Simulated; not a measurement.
# How long does r²SCAN take for Ge3P4?

The system is a crystal of composition Ge3P4. A run at the r²SCAN level (7 atoms, 12×12×12 k mesh) finished in 2.1 min, on 1 thread of an Arm Neoverse V1.

Starting cell: 7 atoms, space group R-3m, edges of 13.003 Å, angles of 15.7°, 19.94 Å³ per atom. Relaxation of cell and atoms, run with an electronic-structure code. Settings: plane waves to 420 eV with PAW; a 12×12×12 k mesh; no spin polarisation. PBE took 8.7 min on 1 thread of an Intel Xeon at 2.7 GHz. Result: relaxed volume 20.45 Å³/atom, no gap.

Another cell: 7 atoms, space group R-3m, edges of 10.896 Å, angles of 19.4°, 17.83 Å³ per atom. Single point with forces and stress, computed with an electronic-structure code. Settings: plane waves to 500 eV with PAW; a 12×12×12 k mesh; no spin polarisation. r²SCAN took 2.1 min on 1 thread of an Arm Neoverse V1. Result: no gap, pressure −1.9 GPa, largest force 0.173 eV/Å.

The r²SCAN run was launched with `dft run input.yaml --threads 1 --pin off --max-ram 2560MiB --backend cpu --events-out ev --progress --plain --runs-dir out`.

Each time is the wall time of a single run on a shared host, where other jobs can slow it. The times of the program are those of a development build of December 2026. Results belong to these settings; their convergence is not shown here.
